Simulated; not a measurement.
# Zn2S2 at 8 levels of theory: results, times and hardware

Zn2S2 has 4 atoms, and is taken here with a charge of +1 and with spin multiplicity 2. A run at the CCSD(T)/def2-TZVP level (170 basis functions) finished in 2.5 min, on 4 threads of an Arm Neoverse V1, building on an earlier run. Every run below took under five minutes.

Neighbour distances: Zn–S 2.52 Å, S–S 2.08 Å. Single points, computed with an electronic-structure code. Settings: unrestricted; no search from other starts. Hardware for each run: 4 threads of an Arm Neoverse V1.

| Method | Basis | Energy (hartree) | Correlation energy (hartree) | Wall time | Notes |
| --- | --- | --- | --- | --- | --- |
| PBE-D4 | def2-TZVP (170 functions) | −4354.08046 | – | 4.1 s | started from an earlier run |
| r²SCAN-D4 | def2-TZVP (170 functions) | −4354.84895 | – | 10 s | started from an earlier run; also forces |
| HF | 6-31G (80 functions) | −4349.69156 | – | 2.4 s |  |
| PBE0-D4 | def2-TZVP (170 functions) | −4354.16202 | – | 11 s | started from an earlier run |
| ωB97M-V | def2-TZVP (170 functions) | −4354.68313 | – | 26 s | started from an earlier run |
| ωB97X-V | def2-TZVP (170 functions) | −4354.44542 | – | 20 s | started from an earlier run |
| RPA@PBE | def2-TZVP (170 functions) | −4351.89940 | −1.58179 | 6.5 s | 28 frozen orbitals; started from an earlier run |
| CCSD(T) | def2-TZVP (170 functions) | −4351.56762 | −1.10342 | 2.5 min | 28 frozen orbitals; started from an earlier run |

No ratio to PBE-D4/def2-TZVP is drawn for the higher levels, because of different settings or a start from an earlier run. ⟨S²⟩ of the unrestricted determinant reaches 1.77, against 0.75 for a pure spin state.

The CCSD(T)/def2-TZVP run was launched with `dft run in.yaml --threads 4 --pin off --events-out ev --progress --plain --max-ram 4787MiB`.

Each time is the wall time of a single run on a shared host, where other jobs can slow it. The times of the program are those of a development build of December 2026. Results belong to these settings; their convergence is not shown here.
